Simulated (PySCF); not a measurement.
How long does r²SCAN take for C2H3NYb?

C2H3NYb has 7 atoms, and is taken here with a charge of +2 and with spin multiplicity 1. A run at the r²SCAN level (88 basis functions) took 5.5 s in PySCF, on 2 threads of an Arm Neoverse V1, building on an earlier run.

Neighbour distances: Yb–N 2.37 Å, C–N 1.16 Å, C–C 1.43 Å, C–H 1.10 Å. Single points with forces, run with PySCF 2.14.0. Settings: Yb lcecp-0-SVP with ECP60, N def2-SVP, C def2-SVP, H def2-SVP (88 functions); density fitting; 14 f electrons in the core, outside the multiplicity; started from an earlier run. Hardware for each run: 2 threads of an Arm Neoverse V1.

Method  Energy (hartree)  HOMO–LUMO gap (eV)  Wall time
r²SCAN  −165.02443        6.35                5.5 s
HF      −163.93871        12.66               1.6 s

No cost ratio is given, because of a start from an earlier run.

The r²SCAN run was launched with:
    OMP_NUM_THREADS=2 python run.py

Times are wall-clock times, each measured once on a host shared with other jobs, which makes it rough. The results hold for the settings shown, and need not be converged.
